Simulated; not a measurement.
# The cost of calculations on C3H7N3Si

C3H7N3Si (SMILES Nc1cnn([SiH3])c1) has 14 atoms, and is taken here as neutral and with spin multiplicity 3, which need not be its ground state. A run at the PBE0/def2-SVPD level (200 basis functions) finished in 7.2 s, on 2 threads of an Intel Xeon 6975P-C (Granite Rapids). Every run below took under ten seconds.

Neighbour distances include: Si–N 1.78 Å, N–N 1.35 Å, C–N 1.33 to 1.40 Å, C–C 1.39 to 1.43 Å. Single point, run with an electronic-structure code. Settings: def2-SVPD (200 functions); unrestricted. PBE0 took 7.2 s on 2 threads of an Intel Xeon 6975P-C (Granite Rapids). Result: energy −571.39896 hartree.

Another geometry was used too. Neighbour distances include: Si–N 1.75 Å, N–N 1.34 Å, C–N 1.31 to 1.39 Å, C–C 1.37 to 1.41 Å. Single point, run with an electronic-structure code. Settings: def2-SVP (137 functions); unrestricted; no search from other starts. r²SCAN-D4 took 3.3 s on 2 threads of an Intel Xeon 6975P-C (Granite Rapids). Result: energy −571.63441 hartree.

The PBE0/def2-SVPD run was launched with `dft run input.yaml --threads 2 --pin off --max-ram 5220MiB --events-out events.jsonl --progress --plain --runs-dir runs`.

Each time is the wall time of a single run on a shared host, where other jobs can slow it. The program was a development build of December 2026, and later builds may differ in speed. Unless noted, its times include a search for a lower state from other starts. The results hold for the settings shown, and need not be converged.
